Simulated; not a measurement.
# C4H7BrOSi at 3 levels of theory: results, times and hardware

C4H7BrOSi (SMILES C=C(CC=O)[SiH2]Br) has 14 atoms, and is taken here as neutral and with spin multiplicity 1. A run at the CCSD(T)/def2-SVP level (155 basis functions) finished in 50 s, on 4 threads of an Arm Neoverse V2. Every run below took under a minute.

Neighbour distances include: Si–Br 2.27 Å, Si–C 1.90 Å, C–O 1.21 Å, C–C 1.34 to 1.51 Å. Single points, run with an electronic-structure code. Each run used 4 threads of an Arm Neoverse V2.
- MP2 (def2-TZVPP, 343 functions; 19 frozen orbitals): 13 s; energy −3093.15481 hartree, correlation energy −1.27344 hartree
- CCSD(T) (def2-SVP, 155 functions; 19 frozen orbitals): 50 s; energy −3092.33362 hartree, correlation energy −1.13266 hartree

No ratio is drawn from the two times, since the runs differ in settings.

Another geometry was used too. Neighbour distances include: Si–Br 2.26 Å, Si–C 1.89 Å, C–O 1.20 Å, C–C 1.32 to 1.50 Å. Single point, computed with an electronic-structure code. Settings: def2-SVP (155 functions); no search from other starts. r²SCAN-D4 took 2.3 s on 4 threads of an Arm Neoverse V2. Result: energy −3094.78217 hartree.

The CCSD(T)/def2-SVP run was launched with `dft run input.yaml --threads 4 --pin off --max-ram 7830MiB --events-out events.jsonl --progress --plain --runs-dir runs`.

Times are wall-clock times, each measured once on a host shared with other jobs, which makes it rough. The program was a development build of December 2026, and later builds may differ in speed. Unless noted, its times include a search for a lower state from other starts. Results belong to these settings; their convergence is not shown here.
